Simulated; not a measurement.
# Ba4Sc2P: results and run times by method

The system is a crystal of composition Ba4Sc2P. A run at the r²SCAN level (7 atoms, 12×12×2 k mesh) finished in 71 s, on 1 thread of an Arm Neoverse V2. Every run below took under five minutes.

Cell: 7 atoms, space group P-3m1, edges of 4.152, 4.152 and 19.422 Å, angles of 90°, 90° and 120°, 41.43 Å³ per atom. Single points with forces and stress, run with an electronic-structure code. Settings: no spin polarisation. Each one ran with 1 thread of an Arm Neoverse V2.

| Method | Basis | k mesh | Gap (eV) | Pressure (GPa) | Largest force (eV/Å) | Wall time |
| --- | --- | --- | --- | --- | --- | --- |
| PBE | PAW, 420 eV | 6×6×1 | none | 0.1 | 0.015 | 6.7 s |
| r²SCAN | PAW, 500 eV | 12×12×2 | none | 0.2 | 0.016 | 71 s |

No cost ratio is given, since the runs differ in settings.

The r²SCAN run was launched with `dft run input.yaml --threads 1 --pin off --max-ram 2560MiB --backend cpu --events-out ev --progress --plain --runs-dir out`.

Times are wall-clock times, each measured once on a host shared with other jobs, which makes it rough. The program was a development build of December 2026, and later builds may differ in speed. The results hold for the settings shown, and need not be converged.
